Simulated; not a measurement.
# How long does r²SCAN take for MgLaCu2?

The system is a crystal of composition MgLaCu2. A relaxation of cell and atoms at the r²SCAN level (8 atoms, 9×9×4 k mesh) took 48 s, on 8 threads of an Arm Neoverse V2. Every run below took under a minute.

Starting cell: 8 atoms, space group P6_3/mmc, edges of 4.582, 4.582 and 9.215 Å, angles of 90°, 90° and 120°, 20.94 Å³ per atom. Relaxations of cell and atoms, computed with an electronic-structure code. Settings: a 9×9×4 k mesh; no spin polarisation.

| Method | Basis | Relaxed volume (Å³/atom) | Gap (eV) | Wall time | Hardware | Notes |
| --- | --- | --- | --- | --- | --- | --- |
| PBE | PAW, 420 eV | 21.16 | none | 16 s | 8 threads, Arm Neoverse V2 | also fields on a grid |
| PBEsol | PAW, 420 eV | 19.95 | none | 48 s | 8 threads, Intel Xeon Platinum 8259CL (Cascade Lake) | also fields on a grid |
| r²SCAN | PAW, 500 eV | 20.94 | none | 48 s | 8 threads, Arm Neoverse V2 |  |

No ratio to PBE is drawn for r²SCAN, since the runs differ in settings.

The r²SCAN run was launched with `dft run input.yaml --threads 8 --pin off --max-ram 14336MiB --backend cpu --events-out ev --progress --plain --runs-dir out`.

Each time is the wall time of a single run on a host shared with other jobs, which makes it rough. The program was a development build of December 2026, and later builds may differ in speed. Results belong to these settings; their convergence is not shown here.
